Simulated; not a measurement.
# BSiH7SeO: results and run times by method

BSiH7SeO (SMILES [OH2+][BH2-][Se][SiH3]) has 11 atoms, and is taken here as neutral and with spin multiplicity 1. A run at the r²SCAN-D4/def2-SVP level (113 basis functions) took 2.3 s, on 2 threads of an Arm Neoverse V1. Every run below took under ten seconds.

Neighbour distances include: Si–Se 2.26 Å, B–Se 2.08 Å, B–O 1.62 Å, Si–H 1.45 to 1.47 Å. Single points, run with an electronic-structure code. Each run used 2 threads of an Arm Neoverse V1.

| Method | Basis | Energy (hartree) | Wall time | Notes |
| --- | --- | --- | --- | --- |
| r²SCAN-D4 | def2-SVP (113 functions) | −2794.80314 | 2.3 s | no search from other starts |
| HF | STO-3G (44 functions) | −2761.49597 | 0.22 s |  |

No ratio is drawn from the two times, since the runs differ in settings.

The r²SCAN-D4/def2-SVP run was launched with `dft run input.yaml --threads 2 --pin off --max-ram 4350MiB --events-out events.jsonl --progress --plain --runs-dir runs`.

Each time is the wall time of a single run on a host shared with other jobs, which makes it rough. The program was a development build of December 2026, and later builds may differ in speed. Unless noted, its times include a search for a lower state from other starts. Results belong to these settings; their convergence is not shown here.
